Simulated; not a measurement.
CaHf31O64 at 2 levels of theory: results, times and hardware

The system is a supercell of composition CaHf31O64 with a charge of −1 per cell. A run at the r²SCAN level (96 atoms, 1×1×1 k mesh) finished in 7.4 s, on one NVIDIA H100 GPU and 4 threads of an AMD EPYC 7R13 (Zen 3). Every run below took under ten seconds.

Cell: 96 atoms, edges of 10.589, 11.438 and 10.203 Å, angles of 90°, 90° and 62.4°, 11.41 Å³ per atom. Single points with forces, run with an electronic-structure code. Settings: a 1×1×1 k mesh; spin-polarised; total moment held. Hardware for each run: one NVIDIA H100 GPU and 4 threads of an AMD EPYC 7R13 (Zen 3).

Method  Basis                         Gap (eV)  Largest force (eV/Å)  Net moment (μB)  Wall time  Notes
PBE     PAW (an earlier set), 420 eV  0.08      0.013                 1.00             4.6 s      started from an earlier run
r²SCAN  PAW (an earlier set), 500 eV  0.09      0.157                 1.00             7.4 s

No ratio is drawn from the two times, since the runs differ in settings.

Times are wall-clock times, each measured once on a shared host, where other jobs can slow it. Other jobs may have used the GPU too. The times of the program are those of a development build of December 2026. With spin, its times can include a search for a lower state. Gaps lie between the cell's highest filled and lowest empty level on the k mesh. Results belong to these settings; their convergence is not shown here.
